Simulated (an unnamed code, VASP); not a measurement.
# TiB: results and run times by method

The system is a crystal of composition TiB. A relaxation of cell and atoms at the r²SCAN level (2 atoms, 24×24×18 k mesh) needed 4.3 min in the unnamed code, on 1 thread of a virtual AMD Turin (Zen 5).

Starting cell: 2 atoms, space group P-6m2, edges of 2.981, 2.981 and 3.152 Å, angles of 90°, 90° and 120°, 12.13 Å³ per atom. Relaxation of cell and atoms, computed with the unnamed code. Settings: plane waves to 500 eV with PAW; a 24×24×18 k mesh; no spin polarisation. r²SCAN took 4.3 min on 1 thread of a virtual AMD Turin (Zen 5). Result: relaxed volume 12.09 Å³/atom, no gap.

Starting cell: 4 atoms, space group P-6m2, edges of 3.235, 3.235 and 6.691 Å, angles of 90°, 90° and 120°, 15.16 Å³ per atom. Relaxation of cell and atoms, computed with VASP 6.6.1. Settings: plane waves to 500 eV with PAW (B, Ti_sv); an 18×18×8 k mesh; no spin polarisation; PBE. Result: relaxed volume 15.16 Å³/atom, no gap.

The r²SCAN run was launched with `dft run input.yaml --threads 1 --pin off --max-ram 3072MiB --backend cpu --events-out ev --progress --plain --runs-dir out`.

Each time is the wall time of a single run on a shared host, where other jobs can slow it. The unnamed code was a development build of December 2026, and later builds may differ in speed. Results belong to these settings; their convergence is not shown here.
